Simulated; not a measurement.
# How long does MP2 take for InSiHOF2?

InSiHOF2 (SMILES F[SiH](F)[O][In]) has 6 atoms, and is taken here as neutral and with spin multiplicity 1. A run at the MP2/def2-TZVPP level (199 basis functions) finished in 20 s, on 1 thread of an Intel Xeon at 2.5 GHz (Skylake/Cascade Lake).

Neighbour distances: In–O 2.06 Å, Si–F 1.62 Å, Si–O 1.61 Å, Si–H 1.48 Å. Single points, computed with an electronic-structure code. Settings: core potential. Each run used 1 thread of an Intel Xeon at 2.5 GHz (Skylake/Cascade Lake).
- PBE0 (def2-TZVPD, 228 functions; also forces): 33 s; energy −755.13139 hartree, HOMO–LUMO gap 5.99 eV, dipole 4.46 D
- MP2 (def2-TZVPP, 199 functions; 12 frozen orbitals): 20 s; energy −753.98082 hartree, correlation energy −1.11564 hartree
- CCSD(T) (def2-SVP, 91 functions; 12 frozen orbitals): 25 s; energy −753.13216 hartree, correlation energy −0.74390 hartree

No ratio to PBE0/def2-TZVPD is drawn for MP2/def2-TZVPP or CCSD(T)/def2-SVP, since the runs differ in settings.

Another geometry was used too. Neighbour distances: In–O 2.06 Å, Si–F 1.61 Å, Si–O 1.57 Å, Si–H 1.44 Å. Single point, run with an electronic-structure code. Settings: def2-SVP (91 functions); no search from other starts; core potential. r²SCAN-D4 took 5.1 s on 1 thread of an Intel Xeon at 2.5 GHz (Skylake/Cascade Lake). Result: energy −754.97665 hartree, HOMO–LUMO gap 4.82 eV.

The MP2/def2-TZVPP run was launched with `dft run input.yaml --threads 1 --pin off --max-ram 2610MiB --events-out events.jsonl --progress --plain --runs-dir runs`.

Each time is the wall time of a single run on a shared host, where other jobs can slow it. The times of the program are those of a development build of December 2026. Unless noted, its times include a search for a lower state from other starts. Results belong to these settings; their convergence is not shown here.
